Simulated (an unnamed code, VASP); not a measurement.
# Timings for CaAgI3: r²SCAN

The system is a crystal of composition CaAgI3. A relaxation of cell and atoms at the r²SCAN+rVV10 level (10 atoms, 4×4×4 k mesh) finished in 5.8 h in VASP, with 1 MPI rank on an Intel Xeon (Emerald Rapids).

Starting cell: 10 atoms, space group R-3, edges of 8.168 Å, angles of 55.5°, 34.52 Å³ per atom. Relaxation of cell and atoms, run with VASP 6.6.1. Settings: plane waves to 550 eV with PAW (Ag, Ca_sv, I); a 4×4×4 k mesh; no spin polarisation. r²SCAN+rVV10 took 5.8 h with 1 MPI rank on an Intel Xeon (Emerald Rapids). Result: relaxed volume 35.74 Å³/atom, gap 3.33 eV.

The time of r²SCAN+rVV10 includes a first relaxation with PBE, which took 3.0 h.

Starting cell: 20 atoms, space group P1, edges of 8.077, 8.166 and 16.486 Å, angles of 55.8°, 55.7° and 55.6°, 34.62 Å³ per atom. Relaxation of cell and atoms, run with the unnamed code. Settings: plane waves to 420 eV with PAW; a 4×4×2 k mesh; no spin polarisation; PBEsol. Result: relaxed volume 34.50 Å³/atom, gap 2.69 eV.

Each step of the r²SCAN+rVV10 run was launched with `mpirun -np 1 vasp_std > vasp.out`.

Times are wall-clock times, each measured once on a host shared with other jobs, which makes it rough. Gaps are read on the k mesh, which can miss the band edges. Results belong to these settings; their convergence is not shown here.
